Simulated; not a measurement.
# How long does CCSD(T) take for AlSi2H6F?

AlSi2H6F (SMILES F[SiH2][SiH2][AlH2]) has 10 atoms, and is taken here as neutral and with spin multiplicity 1. A run at the CCSD(T)/def2-SVP level (98 basis functions) took 3.3 s, on 2 threads of an Arm Neoverse V2. Every run below took under ten seconds.

Neighbour distances include: Si–Si 2.34 Å, Al–Si 2.46 Å, Si–F 1.64 Å, Si–H 1.49 to 1.50 Å. Single points, computed with an electronic-structure code. Each one ran with 2 threads of an Arm Neoverse V2.
- MP2 (def2-TZVPP, 241 functions; 16 frozen orbitals): 3.9 s; energy −923.40762 hartree, correlation energy −0.57837 hartree
- CCSD(T) (def2-SVP, 98 functions; 16 frozen orbitals): 3.3 s; energy −922.92129 hartree, correlation energy −0.51635 hartree

No ratio is drawn from the two times, since the runs differ in settings.

Another geometry was used too. Neighbour distances include: Si–Si 2.33 Å, Al–Si 2.43 Å, Si–F 1.61 Å, Si–H 1.46 to 1.49 Å. Single point, computed with an electronic-structure code. Settings: def2-SVP (98 functions); no search from other starts. r²SCAN-D4 took 1.3 s on 2 threads of an Arm Neoverse V2. Result: energy −924.41698 hartree.

The CCSD(T)/def2-SVP run was launched with `dft run input.yaml --threads 2 --pin off --max-ram 4350MiB --events-out events.jsonl --progress --plain --runs-dir runs`.

Each time is the wall time of a single run on a host shared with other jobs, which makes it rough. The program was a development build of December 2026, and later builds may differ in speed. Unless noted, its times include a search for a lower state from other starts. The results hold for the settings shown, and need not be converged.
